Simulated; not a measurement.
# Timings for NaP2: PBE and r²SCAN

The system is a periodic cell of composition NaP2. A run at the r²SCAN level (6 atoms, 8×6×4 k mesh) needed 44 s, on 4 threads of an Arm Neoverse V1, building on an earlier run. Every run below took under a minute.

Cell: 6 atoms, space group P-1, edges of 3.277, 5.633 and 6.968 Å, angles of 98°, 93.3° and 104.5°, 20.46 Å³ per atom. Single points, computed with an electronic-structure code. Settings: no spin polarisation. Each one ran with 4 threads of an Arm Neoverse V1.
- PBE-D3(BJ) (plane waves to 420 eV with PAW; 6×4×4 mesh; also forces and stress): 3.1 s; gap 0.93 eV, pressure 0.0 GPa, largest force 0.015 eV/Å
- r²SCAN (plane waves to 500 eV with PAW; 8×6×4 mesh; started from an earlier run; also bands on a path): 44 s; gap 1.13 eV

No cost ratio is given, since the runs differ in settings.

The r²SCAN run was launched with `dft run input.yaml --threads 4 --pin off --max-ram 8192MiB --backend cpu --events-out ev --progress --plain --runs-dir out`.

Each time is the wall time of a single run on a host shared with other jobs, which makes it rough. The times of the program are those of a development build of December 2026. Gaps are read on the k mesh, which can miss the band edges. Results belong to these settings; their convergence is not shown here.
